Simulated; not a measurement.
# The cost of calculations on Be3S3

Be3S3 has 6 atoms, and is taken here with a charge of +1 and with spin multiplicity 2. A run at the CCSD(T)/def2-TZVPP level (183 basis functions) took 6.6 min, on 4 threads of an Arm Neoverse V1, building on an earlier run. Every run below took under ten minutes.

Neighbour distances: Be–S 1.89 to 2.23 Å, Be–Be 2.17 to 2.30 Å. Single points, run with an electronic-structure code. Settings: unrestricted; no search from other starts; started from an earlier run. Each one ran with 4 threads of an Arm Neoverse V1.
- LDA (def2-TZVP, 168 functions): 1.6 s; energy −1234.01062 hartree
- PBE-D4 (def2-TZVP, 168 functions; also forces): 3.3 s; energy −1238.13291 hartree
- r²SCAN-D4 (def2-TZVP, 168 functions): 8.0 s; energy −1238.62543 hartree
- LC-ωPBE (def2-TZVP, 168 functions): 7.5 s; energy −1238.30919 hartree
- PBE0-D4 (def2-TZVP, 168 functions): 9.5 s; energy −1238.24376 hartree
- CCSD(T) (def2-TZVPP, 183 functions; 15 frozen orbitals): 6.6 min; energy −1237.21112 hartree, correlation energy −0.75608 hartree

No ratio to PBE-D4/def2-TZVP is drawn for the higher levels, since the runs differ in settings.

The CCSD(T)/def2-TZVPP run was launched with `dft run in.yaml --threads 4 --pin off --events-out ev --progress --plain --max-ram 4787MiB`.

Each time is the wall time of a single run on a shared host, where other jobs can slow it. The times of the program are those of a development build of December 2026. Results belong to these settings; their convergence is not shown here.
